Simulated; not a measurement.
# The cost of calculations on As4S4

As4S4 has 8 atoms, and is taken here with a charge of −1 and with spin multiplicity 2. A run at the RPA@PBE/def2-SVPD level (260 basis functions) finished in 39 s, on 4 threads of an Arm Neoverse V2, building on an earlier run.

Neighbour distances: As–As 2.49 to 2.52 Å, As–S 2.21 to 2.74 Å. Single points, run with an electronic-structure code. Settings: unrestricted; no search from other starts. Hardware for each run: 4 threads of an Arm Neoverse V2.
- PBE-D4 (def2-SVPD, 260 functions; started from an earlier run): 15 s; energy −10533.02135 hartree
- r²SCAN-D4 (def2-SVP, 200 functions; started from an earlier run): 26 s; energy −10534.84665 hartree
- HF (STO-3G, 108 functions): 4.8 s; energy −10409.92490 hartree
- PBE0-D4 (def2-SVPD, 260 functions; started from an earlier run): 31 s; energy −10533.37395 hartree
- MP2 (def2-SVPD, 260 functions; 56 frozen orbitals; started from an earlier run): 46 s; energy −10527.04756 hartree, correlation energy −1.51318 hartree
- RPA@PBE (def2-SVPD, 260 functions; 56 frozen orbitals; started from an earlier run): 39 s; energy −10527.64757 hartree, correlation energy −2.24677 hartree

No ratio to PBE-D4/def2-SVPD is drawn for the higher levels, because of different settings or a start from an earlier run. The highest filled level lies above zero in at least one run, where the extra charge is then held only by the finite basis.

The RPA@PBE/def2-SVPD run was launched with `dft run in.yaml --threads 4 --pin off --events-out ev --progress --plain --max-ram 6963MiB`.

Each time is the wall time of a single run on a host shared with other jobs, which makes it rough. The times of the program are those of a development build of December 2026. The results hold for the settings shown, and need not be converged.
